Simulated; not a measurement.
How long does CCSD(T) take for Li4H5?

Li4H5 has 9 atoms, and is taken here with a charge of −1 and with spin multiplicity 1. A run at the CCSD(T)/def2-TZVPPD level (173 basis functions) needed 15 s, on 4 threads of an Arm Neoverse V2, building on an earlier run. Every run below took under a minute.

Neighbour distances: Li–Li 2.49 to 2.50 Å, Li–H 1.80 to 1.90 Å. Single points, run with an electronic-structure code. Settings: no search from other starts. Each one ran with 4 threads of an Arm Neoverse V2.

Method          Basis                        Energy (hartree)  Correlation energy (hartree)  HOMO–LUMO gap (eV)  Wall time  Notes
LDA             def2-TZVPD (113 functions)   −32.51139         –                             2.95                0.45 s     started from an earlier run
PBE-D3(BJ)-ATM  pcseg-2 (130 functions)      −33.03146         –                             –                   1.8 s      also forces
B97M-V          def2-TZVPD (113 functions)   −33.28200         –                             3.45                3.4 s      started from an earlier run
r²SCAN-D4       def2-TZVPD (113 functions)   −33.10795         –                             3.67                1.5 s      started from an earlier run
HF              def2-TZVPD (113 functions)   −32.73111         –                             8.05                0.20 s     started from an earlier run
r²SCAN0-D4      def2-TZVPD (113 functions)   −33.10688         –                             4.96                1.4 s      started from an earlier run
ωB97M-V         def2-TZVPD (113 functions)   −33.08238         –                             7.07                3.6 s      started from an earlier run
ωB97X-V         def2-TZVPD (113 functions)   −33.12369         –                             7.75                2.7 s      started from an earlier run
MP2             def2-TZVPD (113 functions)   −32.98193         −0.25082                      –                   0.40 s     no frozen orbitals; started from an earlier run
RPA@PBE         def2-TZVPD (113 functions)   −33.28430         −0.57052                      –                   1.4 s      no frozen orbitals; started from an earlier run
CCSD(T)         def2-TZVPPD (173 functions)  −33.06910         −0.33418                      –                   15 s       no frozen orbitals; started from an earlier run

No ratio to PBE-D3(BJ)-ATM/pcseg-2 is drawn for the higher levels, since the runs differ in settings.

The CCSD(T)/def2-TZVPPD run was launched with:
    dft run in.yaml --threads 4 --pin off --events-out ev --progress --plain --max-ram 3916MiB

Each time is the wall time of a single run on a shared host, where other jobs can slow it. The times of the program are those of a development build of December 2026. Results belong to these settings; their convergence is not shown here.
